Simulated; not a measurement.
# How long does CCSD(T) take for C6H14Cl2HfO2?

C6H14Cl2HfO2 (SMILES CC(C)[O][Hf]([Cl])([Cl])[O]C(C)C) has 25 atoms, and is taken here as neutral and with spin multiplicity 1. A run at the CCSD(T)/def2-TZVPP level (584 basis functions) took 76 s, on one NVIDIA H100 GPU and 11 threads of an AMD EPYC 7R13 (Zen 3). Every run below took under five minutes.

Neighbour distances include: Hf–Cl 2.37 Å, Hf–O 1.89 Å, C–O 1.41 Å, C–C 1.51 to 1.52 Å. Single points, run with an electronic-structure code. Settings: core potential. Each run used one NVIDIA H100 GPU and 11 threads of an AMD EPYC 7R13 (Zen 3).

| Method | Basis | Energy (hartree) | Correlation energy (hartree) | HOMO–LUMO gap (eV) | Dipole (D) | Wall time | Notes |
| --- | --- | --- | --- | --- | --- | --- | --- |
| LDA | def2-TZVPP (584 functions) | −1350.04328 | – | 5.53 | – | 2.6 s |  |
| BLYP-D4 | def2-TZVPP (584 functions) | −1356.29356 | – | 5.65 | – | 2.4 s |  |
| B97M-V | def2-TZVPP (584 functions) | −1356.18246 | – | 6.27 | – | 3.7 s |  |
| r²SCAN-D4 | def2-TZVPP (584 functions) | −1356.19476 | – | 6.16 | 4.50 | 3.4 s | also forces |
| BHLYP-D4 | def2-TZVPP (584 functions) | −1356.14368 | – | 10.27 | – | 3.5 s |  |
| HSE06-D4 | def2-TZVPP (584 functions) | −1355.65165 | – | 7.15 | – | 2.7 s |  |
| PBE0-D4 | def2-TZVPP (584 functions) | −1355.69117 | – | 7.93 | – | 2.6 s |  |
| PBE-QIDH | def2-TZVPP (584 functions) | −1355.38181 | – | – | – | 3.7 s | 18 frozen orbitals |
| MP2 | def2-QZVPP (1097 functions) | −1354.53247 | −2.40860 | – | – | 6.5 s | 18 frozen orbitals |
| RPA@PBE | def2-TZVPP (584 functions) | −1355.50246 | −3.56118 | – | – | 4.3 s | 18 frozen orbitals |
| CCSD(T) | def2-TZVPP (584 functions) | −1354.48087 | −2.40101 | – | – | 76 s | 18 frozen orbitals |

No ratio to LDA/def2-TZVPP is drawn for the higher levels, because of different settings or a GPU on a shared host.

The CCSD(T)/def2-TZVPP run was launched with `dft run in.yaml --threads 11 --pin off --events-out ev --progress --plain --max-ram 174080MiB --backend cuda --devices 0, --max-vram 75GiB`.

Times are wall-clock times, each measured once on a host shared with other jobs, which makes it rough. The times of the program are those of a development build of December 2026. Unless noted, its times include a search for a lower state from other starts. The results hold for the settings shown, and need not be converged.
